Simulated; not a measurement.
# C5H11Cl at 3 levels of theory: results, times and hardware

C5H11Cl (SMILES CCCC(C)Cl) has 17 atoms, and is taken here as neutral and with spin multiplicity 1. A run at the CCSD(T)/def2-SVP level (143 basis functions) took 28 s, on 2 threads of an Intel Xeon Platinum 8375C (Ice Lake).

Neighbour distances: C–Cl 1.83 Å, C–C 1.52 to 1.53 Å, C–H 1.11 Å. Single points, computed with an electronic-structure code. Each one ran with 2 threads of an Intel Xeon Platinum 8375C (Ice Lake).

| Method | Basis | Energy (hartree) | Correlation energy (hartree) | Wall time | Notes |
| --- | --- | --- | --- | --- | --- |
| MP2 | def2-TZVPP (351 functions) | −656.41047 | −1.07364 | 13 s | 10 frozen orbitals |
| CCSD(T) | def2-SVP (143 functions) | −655.93606 | −0.96791 | 28 s | 10 frozen orbitals |

No ratio is drawn from the two times, since the runs differ in settings.

Another geometry was used too. Neighbour distances: C–Cl 1.80 Å, C–C 1.52 to 1.53 Å, C–H 1.09 Å. Single point, computed with an electronic-structure code. Settings: def2-SVP (143 functions); no search from other starts. r²SCAN-D4 took 3.3 s on 2 threads of an Arm Neoverse V2. Result: energy −656.92352 hartree.

The CCSD(T)/def2-SVP run was launched with `dft run input.yaml --threads 2 --pin off --max-ram 5220MiB --events-out events.jsonl --progress --plain --runs-dir runs`.

Each time is the wall time of a single run on a host shared with other jobs, which makes it rough. The program was a development build of December 2026, and later builds may differ in speed. Unless noted, its times include a search for a lower state from other starts. The results hold for the settings shown, and need not be converged.
